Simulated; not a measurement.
C4H3F: results and run times by method

C4H3F (SMILES [CH2+]C1=C(F)[CH]1) has 8 atoms, and is taken here with a charge of +1 and with spin multiplicity 2. A run at the CCSD(T)/def2-SVP level (85 basis functions) finished in 7.2 s, on 2 threads of an Intel Xeon 6975P-C (Granite Rapids). Every run below took under ten seconds.

Neighbour distances: C–F 1.26 Å, C–C 1.35 to 1.40 Å, C–H 1.09 Å. Single points, run with an electronic-structure code. Settings: unrestricted. Each one ran with 2 threads of an Intel Xeon 6975P-C (Granite Rapids).

Method   Basis                       Energy (hartree)  Correlation energy (hartree)  Wall time  Notes
MP2      def2-TZVPP (197 functions)  −253.17274        −0.79958                      2.5 s      5 frozen orbitals
CCSD(T)  def2-SVP (85 functions)     −252.77410        −0.70120                      7.2 s      5 frozen orbitals

No ratio is drawn from the two times, since the runs differ in settings.

Another geometry was used too. Neighbour distances: C–F 1.26 Å, C–C 1.35 to 1.43 Å, C–H 1.07 to 1.08 Å. Single point, run with an electronic-structure code. Settings: def2-SVP (85 functions); unrestricted; no search from other starts. r²SCAN-D4 took 1.1 s on 2 threads of an Intel Xeon 6975P-C (Granite Rapids). Result: energy −253.30604 hartree.

The CCSD(T)/def2-SVP run was launched with:
    dft run input.yaml --threads 2 --pin off --max-ram 4350MiB --events-out events.jsonl --progress --plain --runs-dir runs

Each time is the wall time of a single run on a shared host, where other jobs can slow it. The times of the program are those of a development build of December 2026. Unless noted, its times include a search for a lower state from other starts. Results belong to these settings; their convergence is not shown here.
